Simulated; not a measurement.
# Timings for CH4SSi: BLYP, CCSD(T) and more

CH4SSi (SMILES [SiH3]C=S) has 7 atoms, and is taken here as neutral and with spin multiplicity 1. A run at the CCSD(T)/def2-TZVPP level (171 basis functions) needed 22 s, on 2 threads of an Arm Neoverse V1. Every run below took under a minute.

Neighbour distances: C–S 1.61 Å, Si–C 1.88 Å, Si–H 1.48 to 1.49 Å, C–H 1.10 Å. Single points, run with an electronic-structure code. Each one ran with 2 threads of an Arm Neoverse V1.

| Method | Basis | Energy (hartree) | Correlation energy (hartree) | HOMO–LUMO gap (eV) | Dipole (D) | Wall time | Notes |
| --- | --- | --- | --- | --- | --- | --- | --- |
| BLYP-D4 | def2-TZVPP (171 functions) | −728.17956 | – | 1.57 | – | 1.7 s |  |
| revPBE-D4 | def2-TZVPP (171 functions) | −728.06318 | – | 1.57 | – | 1.6 s |  |
| B97M-V | def2-TZVPP (171 functions) | −728.01410 | – | 1.97 | – | 8.0 s |  |
| r²SCAN-D4 | def2-TZVPP (171 functions) | −728.10961 | – | 1.83 | 1.58 | 4.2 s | also forces |
| HSE06-D4 | def2-TZVPP (171 functions) | −727.86289 | – | 2.90 | – | 2.6 s |  |
| PBE0-D4 | def2-TZVPP (171 functions) | −727.87964 | – | 3.68 | – | 2.4 s |  |
| r²SCANh-D4 | def2-TZVPP (171 functions) | −728.10372 | – | 2.64 | – | 4.2 s |  |
| PBE-QIDH | def2-TZVPP (171 functions) | −727.69741 | – | – | – | 4.8 s | 11 frozen orbitals |
| MP2 | def2-QZVPP (317 functions) | −727.17323 | −0.49137 | – | – | 13 s | 11 frozen orbitals |
| RPA@PBE | def2-TZVPP (171 functions) | −727.43253 | −0.81473 | – | – | 3.3 s | 11 frozen orbitals |
| CCSD(T) | def2-TZVPP (171 functions) | −727.18370 | −0.52400 | – | – | 22 s | 11 frozen orbitals |

At the same numerical settings on the same kind of machine, PBE-QIDH/def2-TZVPP took about 2.8 times as long as BLYP-D4/def2-TZVPP, RPA@PBE/def2-TZVPP about 1.9 times and CCSD(T)/def2-TZVPP about 13 times. No ratio to BLYP-D4/def2-TZVPP is drawn for r²SCAN-D4/def2-TZVPP or MP2/def2-QZVPP, since the runs differ in settings.

The CCSD(T)/def2-TZVPP run was launched with `dft run in.yaml --threads 2 --pin off --events-out ev --progress --plain --max-ram 4352MiB`.

Each time is the wall time of a single run on a host shared with other jobs, which makes it rough. The times of the program are those of a development build of December 2026. Unless noted, its times include a search for a lower state from other starts. The results hold for the settings shown, and need not be converged.
